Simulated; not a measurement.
# The cost of calculations on NbO

NbO has 2 atoms, and is taken here with a charge of +1 and with spin multiplicity 5, which need not be its ground state. A run at the CCSDT(Q)/def2-TZVPP level (87 basis functions) took 96 s, on one NVIDIA H100 GPU and 2 threads of an AMD EPYC 7R13 (Zen 3).

Neighbour distances: Nb–O 1.67 Å. Single points, computed with an electronic-structure code. Settings: core potential.

| Method | Basis | Energy (hartree) | Correlation energy (hartree) | Wall time | Hardware | Notes |
| --- | --- | --- | --- | --- | --- | --- |
| LDA | def2-SVP (45 functions) | −130.97468 | – | 9.0 s | 1 thread, Arm Neoverse V1 | unrestricted |
| PBE | def2-SVP (45 functions) | −131.59565 | – | 18 s | 1 thread, Arm Neoverse V1 | unrestricted |
| r²SCAN | def2-SVP (45 functions) | −131.65248 | – | 55 s | 1 thread, Arm Neoverse V1 | unrestricted |
| HF | def2-SVP (45 functions) | −130.80865 | – | 2.1 s | 1 thread, Arm Neoverse V1 | unrestricted |
| B3LYP | def2-SVP (45 functions) | −131.67090 | – | 14 s | 1 thread, Arm Neoverse V1 | unrestricted |
| PBE0 | def2-SVP (45 functions) | −131.56853 | – | 12 s | 1 thread, Arm Neoverse V1 | unrestricted |
| ωB97M-V | def2-SVP (45 functions) | −131.54611 | – | 33 s | 1 thread, Arm Neoverse V1 | unrestricted |
| B2PLYP | def2-SVP (45 functions) | −131.41912 | – | 20 s | 1 thread, Arm Neoverse V1 | 5 frozen orbitals; unrestricted |
| RPA@PBE | def2-SVP (45 functions) | −131.14150 | −0.36182 | 18 s | 1 thread, Arm Neoverse V1 | 5 frozen orbitals; unrestricted |
| CCSD(T) | def2-TZVPP (87 functions) | −131.20310 | −0.28346 | 95 s | 1 thread, AMD EPYC 7R13 (Zen 3) | 5 frozen orbitals; restricted open-shell; also forces |
| CCSDT(Q) | def2-TZVPP (87 functions) | −131.20414 | −0.28451 | 96 s | 1 × NVIDIA H100 + 2 threads, AMD EPYC 7R13 (Zen 3) | 5 frozen orbitals; restricted open-shell |

No ratio to PBE/def2-SVP is drawn for the higher levels, because of different hardware or settings or searches for a lower state. CCSDT(Q)/def2-TZVPP lies 1.04 millihartree below CCSD(T)/def2-TZVPP.

The CCSDT(Q)/def2-TZVPP run was launched with `dft run in.yaml --threads 2 --pin off --events-out ev --progress --plain --max-ram 24576MiB --backend cuda --devices 0, --max-vram 18GiB`.

Times are wall-clock times, each measured once on a host shared with other jobs, which makes it rough. Other jobs may have used the GPU too. The program was a development build of December 2026, and later builds may differ in speed. Unless noted, its times include a search for a lower state from other starts. Results belong to these settings; their convergence is not shown here.
